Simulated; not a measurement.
# Timings for C3H5BN2O: r²SCAN, CCSD(T) and more

C3H5BN2O (SMILES Bc1cncn1O) has 12 atoms, and is taken here as neutral and with spin multiplicity 1. A run at the CCSD(T)/def2-SVP level (123 basis functions) took 37 s, on 2 threads of an Intel Xeon at 2.5 GHz (Skylake/Cascade Lake).

Neighbour distances include: N–O 1.35 Å, C–N 1.33 to 1.39 Å, C–C 1.40 Å, B–C 1.51 Å. Single points, computed with an electronic-structure code. Each run used 2 threads of an Intel Xeon at 2.5 GHz (Skylake/Cascade Lake).

| Method | Basis | Energy (hartree) | Correlation energy (hartree) | HOMO–LUMO gap (eV) | Dipole (D) | Wall time | Notes |
| --- | --- | --- | --- | --- | --- | --- | --- |
| PBE0 | def2-SVPD (183 functions) | −326.23484 | – | 5.42 | 2.36 | 12 s | also forces |
| MP2 | def2-TZVPP (287 functions) | −326.20822 | −1.20661 | – | – | 20 s | 7 frozen orbitals |
| CCSD(T) | def2-SVP (123 functions) | −325.68445 | −1.05615 | – | – | 37 s | 7 frozen orbitals |

No ratio to PBE0/def2-SVPD is drawn for MP2/def2-TZVPP or CCSD(T)/def2-SVP, since the runs differ in settings.

Another geometry was used too. Neighbour distances include: N–O 1.38 Å, C–N 1.32 to 1.38 Å, C–C 1.39 Å, B–C 1.52 Å. Single point, computed with an electronic-structure code. Settings: def2-SVP (123 functions); no search from other starts. r²SCAN-D4 took 4.2 s on 2 threads of an Intel Xeon at 2.5 GHz (Skylake/Cascade Lake). Result: energy −326.39522 hartree, HOMO–LUMO gap 4.02 eV.

The CCSD(T)/def2-SVP run was launched with `dft run input.yaml --threads 2 --pin off --max-ram 5220MiB --events-out events.jsonl --progress --plain --runs-dir runs`.

Times are wall-clock times, each measured once on a host shared with other jobs, which makes it rough. The program was a development build of December 2026, and later builds may differ in speed. Unless noted, its times include a search for a lower state from other starts. The results hold for the settings shown, and need not be converged.
